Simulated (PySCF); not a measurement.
# C6H11NP: results and run times by method

C6H11NP (SMILES CN[P+]1(C)C=CC=C1) has 19 atoms, and is taken here with a charge of +1 and with spin multiplicity 1. An NMR calculation at the HSE06/def2-SVPD level (252 basis functions) finished in 55 s in PySCF, on 1 thread of an Intel Xeon 6975P-C (Granite Rapids). Every run below took under a minute.

Neighbour distances include: P–N 1.65 Å, C–P 1.80 to 1.81 Å, C–N 1.46 Å, C–C 1.34 to 1.46 Å. NMR calculations, run with PySCF 2.14.0 (with in-house routines). Settings: density fitting. Each run used 1 thread of an Intel Xeon 6975P-C (Granite Rapids).

| Method | Basis | Mean C shielding (ppm) | Mean H shielding (ppm) | HOMO–LUMO gap (eV) | Wall time | Notes |
| --- | --- | --- | --- | --- | --- | --- |
| HSE06 | def2-SVPD (252 functions) | 97.5 | 27.57 | 4.18 | 55 s | also field gradients and a triplet excitation |
| PBE0 | pcSseg-1 (198 functions) | 84.0 | 27.39 | 4.93 | 30 s |  |
| X3LYP | pcSseg-1 (198 functions) | 78.8 | 27.52 | 4.68 | 25 s |  |

No ratio to HSE06/def2-SVPD is drawn for PBE0/pcSseg-1 or X3LYP/pcSseg-1, since the runs differ in settings.

Each time is the wall time of a single run on a shared host, where other jobs can slow it. The results hold for the settings shown, and need not be converged.
